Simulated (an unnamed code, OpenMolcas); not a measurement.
# Timings for GeSiH4F2: PBE, CCSD(T) and more

GeSiH4F2 (SMILES F[SiH](F)[GeH3]) has 8 atoms, and is taken here as neutral and with spin multiplicity 3, which need not be its ground state. A run at the CCSD(T)/def2-SVP level (98 basis functions) needed 2.2 min in the unnamed code, on 1 thread of an AMD EPYC 9R45 (Zen 5).

Neighbour distances: Ge–Si 2.38 Å, Si–F 1.59 Å, Ge–H 1.53 to 1.54 Å, Si–H 1.48 Å. Single points, run with the unnamed code. Settings: def2-SVP (98 functions); unrestricted. Hardware for each run: 1 thread of an AMD EPYC 9R45 (Zen 5).

| Method | Energy (hartree) | Correlation energy (hartree) | Wall time | Notes |
| --- | --- | --- | --- | --- |
| PBE | −2567.29670 | – | 18 s |  |
| revPBE | −2567.66570 | – | 18 s |  |
| r²SCAN | −2567.84169 | – | 57 s |  |
| HF | −2564.85427 | – | 15 s |  |
| B3LYP | −2568.01488 | – | 23 s |  |
| HSE06 | −2567.36098 | – | 20 s |  |
| ωB97M-V | −2567.74096 | – | 2.3 min |  |
| B2PLYP | −2567.28471 | – | 20 s | 16 frozen orbitals |
| MP2 | −2565.54774 | −0.69347 | 24 s | 16 frozen orbitals |
| RPA@PBE | −2565.88179 | −1.09883 | 36 s | 16 frozen orbitals |
| CCSD(T) | −2565.59165 | −0.73738 | 2.2 min | 16 frozen orbitals |

No ratio to PBE is drawn for the higher levels, because of different settings or searches for a lower state. MP2 gives 94 % of the correlation energy of CCSD(T).

The geometry is the same as above. Single points, computed with OpenMolcas 26.06. Settings: def2-SVP (98 functions); unrestricted. Hardware for each run: 1 thread of an Intel Xeon Platinum 8259CL (Cascade Lake).

| Method | Energy (hartree) | Dipole (D) |
| --- | --- | --- |
| PBE | −2567.29670 | 1.37 |
| r²SCAN | −2567.84159 | 1.61 |
| HF | −2564.85427 | 2.46 |
| B3LYP | −2568.01488 | 1.67 |

The CCSD(T) run was launched with `dft run input.yaml --threads 1 --pin off --max-ram 3480MiB --events-out events.jsonl --progress --plain --runs-dir runs`.

Each time is the wall time of a single run on a host shared with other jobs, which makes it rough. The times of the unnamed code are those of a development build of December 2026. Unless noted, its times include a search for a lower state from other starts. The results hold for the settings shown, and need not be converged.
